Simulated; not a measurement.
# How long does RPA@PBE take for Ag5Sn?

Ag5Sn has 6 atoms, and is taken here with a charge of −1 and with spin multiplicity 1. A run at the RPA@PBE/def2-TZVPD level (256 basis functions) finished in 24 s, on 4 threads of an Arm Neoverse V2, building on an earlier run. Every run below took under a minute.

Neighbour distances: Ag–Sn 2.74 to 2.78 Å, Ag–Ag 2.77 to 2.95 Å. Single points, computed with an electronic-structure code. Settings: no search from other starts. Hardware for each run: 4 threads of an Arm Neoverse V2.

| Method | Basis | Energy (hartree) | Correlation energy (hartree) | HOMO–LUMO gap (eV) | Wall time | Notes |
| --- | --- | --- | --- | --- | --- | --- |
| BLYP-D4 | def2-TZVPD (256 functions) | −949.34077 | – | 1.41 | 6.5 s | core potential; started from an earlier run |
| PBE-D4 | def2-TZVPD (256 functions) | −949.60927 | – | 1.43 | 7.0 s | core potential; started from an earlier run; also forces |
| r²SCAN-D4 | def2-TZVPD (256 functions) | −949.84872 | – | 1.56 | 14 s | core potential; started from an earlier run |
| HF | STO-3G (162 functions) | −31696.03036 | – | 6.65 | 21 s |  |
| PBE0-D4 | def2-TZVPD (256 functions) | −949.48798 | – | 2.38 | 13 s | core potential; started from an earlier run |
| ωB97X-V | def2-TZVPD (256 functions) | −949.28194 | – | 5.17 | 30 s | core potential; started from an earlier run |
| PBE-QIDH | def2-TZVPD (256 functions) | −948.63810 | – | – | 25 s | 4 frozen orbitals; core potential; started from an earlier run |
| MP2 | def2-TZVPD (256 functions) | −946.90490 | −2.86071 | – | 15 s | 4 frozen orbitals; core potential; started from an earlier run |
| RPA@PBE | def2-TZVPD (256 functions) | −947.57470 | −3.67156 | – | 24 s | 4 frozen orbitals; core potential; started from an earlier run |

No ratio to PBE-D4/def2-TZVPD is drawn for the higher levels, since the runs differ in settings. The highest filled level lies above zero in at least one run, where the extra charge is then held only by the finite basis.

The RPA@PBE/def2-TZVPD run was launched with `dft run in.yaml --threads 4 --pin off --events-out ev --progress --plain --max-ram 4787MiB`.

Each time is the wall time of a single run on a host shared with other jobs, which makes it rough. The program was a development build of December 2026, and later builds may differ in speed. Results belong to these settings; their convergence is not shown here.
